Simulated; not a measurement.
# C2H8AlO2: results and run times by method

C2H8AlO2 (SMILES C[CH2][Al]([OH])[OH2+]) has 13 atoms, and is taken here with a charge of +1 and with spin multiplicity 3, which need not be its ground state. A run at the PBE0/def2-SVPD level (174 basis functions) needed 15 s, on 2 threads of an Arm Neoverse V1. Every run below took under a minute.

Neighbour distances include: Al–O 1.68 to 1.91 Å, Al–C 1.94 Å, C–C 1.55 Å, O–H 0.97 to 0.98 Å. Single point, run with an electronic-structure code. Settings: def2-SVPD (174 functions); unrestricted. PBE0 took 15 s on 2 threads of an Arm Neoverse V1. Result: energy −472.93857 hartree.

Another geometry was used too. Neighbour distances include: Al–O 1.63 to 1.88 Å, Al–C 1.99 Å, C–C 1.53 Å, O–H 0.95 to 0.97 Å. Single point, run with an electronic-structure code. Settings: def2-SVP (114 functions); unrestricted; no search from other starts. r²SCAN-D4 took 4.5 s on 2 threads of an Arm Neoverse V1. Result: energy −473.14378 hartree.

The PBE0/def2-SVPD run was launched with `dft run input.yaml --threads 2 --pin off --max-ram 4350MiB --events-out events.jsonl --progress --plain --runs-dir runs`.

Each time is the wall time of a single run on a shared host, where other jobs can slow it. The times of the program are those of a development build of December 2026. Unless noted, its times include a search for a lower state from other starts. Results belong to these settings; their convergence is not shown here.
